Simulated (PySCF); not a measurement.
# What CAM-B3LYP and PBE0 cost for C7H12BN

C7H12BN (SMILES [BH3-][n+]1cccc(CC)c1) has 21 atoms, and is taken here as neutral and with spin multiplicity 1. An NMR calculation at the PBE0/pcSseg-1 level (213 basis functions) took 74 s in PySCF, on 1 thread of an Arm Neoverse N1.

Neighbour distances include: C–N 1.34 Å, B–N 1.60 Å, C–C 1.39 to 1.53 Å, C–H 1.09 to 1.10 Å. NMR calculations, run with PySCF 2.14.0 (with in-house routines). Settings: pcSseg-1 (213 functions); density fitting. Hardware for each run: 1 thread of an Arm Neoverse N1.

| Method | Mean C shielding (ppm) | Mean H shielding (ppm) | HOMO–LUMO gap (eV) | Wall time | Notes |
| --- | --- | --- | --- | --- | --- |
| CAM-B3LYP | 68.7 | 27.14 | 7.74 | 89 s |  |
| PBE0 | 73.6 | 27.06 | 5.32 | 74 s | also field gradients |

No cost ratio is given, since the runs differ in settings.

Times are wall-clock times, each measured once on a host shared with other jobs, which makes it rough. Results belong to these settings; their convergence is not shown here.
